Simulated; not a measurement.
# The cost of calculations on C8H11ClS

C8H11ClS has 21 atoms, and is taken here with a charge of −1 and with spin multiplicity 2. A run at the PBE0-D4/def2-TZVP level (388 basis functions) finished in 77 s, on 4 threads of an Arm Neoverse V1. Every run below took under five minutes.

Neighbour distances: C–S 1.81 to 1.87 Å, C–C 1.40 Å, C–H 1.09 to 1.10 Å. No bond of normal length joins C8H11S and Cl, which come within 2.44 Å. Single points, computed with an electronic-structure code. Settings: def2-TZVP (388 functions); unrestricted; no search from other starts. Each run used 4 threads of an Arm Neoverse V1.

| Method | Energy (hartree) | Wall time | Notes |
| --- | --- | --- | --- |
| PBE-D4 | −1169.22169 | 18 s | started from an earlier run |
| CAM-B3LYP-D4 | −1169.82335 | 59 s | started from an earlier run |
| PBE0-D4 | −1169.31870 | 77 s |  |

No ratio to PBE-D4 is drawn for CAM-B3LYP-D4 or PBE0-D4, because of different settings or a start from an earlier run. The highest filled level lies above zero in at least one run, where the extra charge is then held only by the finite basis.

The starting geometry is the same as above. Geometry optimisation, computed with an electronic-structure code. Settings: def2-SVP (203 functions); unrestricted; no search from other starts. r²SCAN-D4 took 1.8 min on 4 threads of an Arm Neoverse V1. Result: energy −1169.10856 hartree.

The highest filled level lies above zero in at least one run, where the extra charge is then held only by the finite basis.

The PBE0-D4/def2-TZVP run was launched with `dft run in.yaml --threads 4 --pin off --events-out ev --progress --plain --max-ram 6963MiB`.

Times are wall-clock times, each measured once on a shared host, where other jobs can slow it. The program was a development build of December 2026, and later builds may differ in speed. The results hold for the settings shown, and need not be converged.
